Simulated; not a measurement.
# B6F3: results and run times by method

B6F3 has 9 atoms, and is taken here with a charge of +1 and with spin multiplicity 1. A run at the CCSD(T)/def2-SVP level (126 basis functions) needed 14 s, on 4 threads of an Arm Neoverse V2, building on an earlier run. Every run below took under a minute.

Neighbour distances: B–F 1.30 to 1.33 Å, B–B 1.54 to 2.04 Å. Single points, computed with an electronic-structure code. Settings: no search from other starts. Hardware for each run: 4 threads of an Arm Neoverse V2.
- PBE-D4 (def2-TZVP, 279 functions; started from an earlier run): 2.2 s; energy −448.04558 hartree, HOMO–LUMO gap 1.95 eV
- B97M-V (def2-TZVP, 279 functions; started from an earlier run): 8.5 s; energy −448.53010 hartree, HOMO–LUMO gap 2.42 eV
- PBE0-D4 (def2-TZVP, 279 functions): 3.4 s; energy −448.05377 hartree, HOMO–LUMO gap 3.86 eV
- CCSD(T) (def2-SVP, 126 functions; 9 frozen orbitals; started from an earlier run): 14 s; energy −446.86439 hartree, correlation energy −1.08954 hartree

No ratio to PBE-D4/def2-TZVP is drawn for B97M-V/def2-TZVP, PBE0-D4/def2-TZVP or CCSD(T)/def2-SVP, because of different settings or a start from an earlier run.

The CCSD(T)/def2-SVP run was launched with `dft run in.yaml --threads 4 --pin off --events-out ev --progress --plain --max-ram 4787MiB`.

Times are wall-clock times, each measured once on a shared host, where other jobs can slow it. The program was a development build of December 2026, and later builds may differ in speed. Results belong to these settings; their convergence is not shown here.
